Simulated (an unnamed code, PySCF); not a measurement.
# C2H12NPSi2: results and run times by method

C2H12NPSi2 (SMILES N[SiH](P)CC[SiH3]) has 18 atoms, and is taken here as neutral and with spin multiplicity 1. A run at the CCSD(T)/def2-SVP level (156 basis functions) finished in 28 s in the unnamed code, on 4 threads of an Arm Neoverse V2.

Neighbour distances include: Si–P 2.29 Å, Si–N 1.74 Å, Si–C 1.89 Å, C–C 1.54 Å. Single points, computed with the unnamed code. Each run used 4 threads of an Arm Neoverse V2.

| Method | Basis | Energy (hartree) | Correlation energy (hartree) | Wall time | Notes |
| --- | --- | --- | --- | --- | --- |
| MP2 | def2-TZVPP (387 functions) | −1056.87903 | −0.98150 | 11 s | 18 frozen orbitals |
| CCSD(T) | def2-SVP (156 functions) | −1056.32065 | −0.90423 | 28 s | 18 frozen orbitals |

No ratio is drawn from the two times, since the runs differ in settings.

Another geometry was used too. Neighbour distances include: Si–P 2.25 Å, Si–N 1.72 Å, Si–C 1.90 Å, C–C 1.53 Å. NMR calculation with field gradients, run with PySCF 2.14.0 (with in-house routines). Settings: pcSseg-1 (183 functions); density fitting; PBE0. Result: mean C shielding 177.7 ppm, mean H shielding 29.86 ppm, HOMO–LUMO gap 7.57 eV.

Another geometry was used too. Neighbour distances include: Si–P 2.25 Å, Si–N 1.72 Å, Si–C 1.90 to 1.91 Å, C–C 1.53 Å. Single point, computed with the unnamed code. Settings: def2-SVP (156 functions); no search from other starts. r²SCAN-D4 took 2.4 s on 4 threads of an Arm Neoverse V2. Result: energy −1057.99730 hartree.

The CCSD(T)/def2-SVP run was launched with `dft run input.yaml --threads 4 --pin off --max-ram 7830MiB --events-out events.jsonl --progress --plain --runs-dir runs`.

Each time is the wall time of a single run on a shared host, where other jobs can slow it. The unnamed code was a development build of December 2026, and later builds may differ in speed. Unless noted, its times include a search for a lower state from other starts. Results belong to these settings; their convergence is not shown here.
